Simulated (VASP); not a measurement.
# How long does PBE0 take for Ag4Pb?

The system is a crystal of composition Ag4Pb. A run at the PBE0 level (5 atoms, 3×3×3 k mesh) took 35 min in VASP, with 1 MPI rank on an Intel Xeon Platinum 8481C (Sapphire Rapids).

Cell: 5 atoms, space group I4/mmm, edges of 4.865, 4.865 and 5.743 Å, angles of 64.9°, 64.9° and 90°, 21.77 Å³ per atom. Single points with forces, stress and fields on a grid, run with VASP 6.6.1. Settings: plane waves to 520 eV with PAW (Ag, Pb_d); no spin polarisation.
- PBE (8×8×8 mesh): 2.6 min with 1 MPI rank on an AMD EPYC 7R13 (Zen 3); no gap, pressure 28.8 GPa, largest force 7.647 eV/Å
- PBE0 (3×3×3 mesh; PRECFOCK = Fast): 35 min with 1 MPI rank on an Intel Xeon Platinum 8481C (Sapphire Rapids); gap 0.94 eV, pressure 28.8 GPa, largest force 7.406 eV/Å

No cost ratio is given, since the runs differ in hardware and settings. The forces show that the atoms are well away from equilibrium. The time of PBE0 includes a first step with PBE, which took 34 s.

Each step of the PBE0 run was launched with `mpirun -np 1 vasp_std > vasp.out`.

Times are wall-clock times, each measured once on a shared host, where other jobs can slow it. Gaps are read on the k mesh, which can miss the band edges. Results belong to these settings; their convergence is not shown here.
